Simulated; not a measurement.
Zn2Te2 at 3 levels of theory: results, times and hardware

Zn2Te2 has 4 atoms, and is taken here as neutral and with spin multiplicity 1. A run at the PBE0-D4/def2-TZVPD level (220 basis functions) needed 7.5 s, on 4 threads of an Arm Neoverse V2.

Neighbour distances: Te–Te 2.84 Å, Zn–Te 2.85 to 2.86 Å. Single points, computed with an electronic-structure code. Settings: def2-TZVPD (220 functions); no search from other starts; core potential. Hardware for each run: 4 threads of an Arm Neoverse V2.

Method     Energy (hartree)  HOMO–LUMO gap (eV)  Wall time  Notes
PBE-D4     −4094.37130       0.25                3.8 s      started from an earlier run
r²SCAN-D4  −4095.07525       0.40                7.0 s      started from an earlier run
PBE0-D4    −4094.42784       1.67                7.5 s

No ratio to PBE-D4 is drawn for r²SCAN-D4 or PBE0-D4, because of different settings or a start from an earlier run.

The PBE0-D4 run was launched with:
    dft run in.yaml --threads 4 --pin off --events-out ev --progress --plain --max-ram 4787MiB

Times are wall-clock times, each measured once on a shared host, where other jobs can slow it. The times of the program are those of a development build of December 2026. The results hold for the settings shown, and need not be converged.
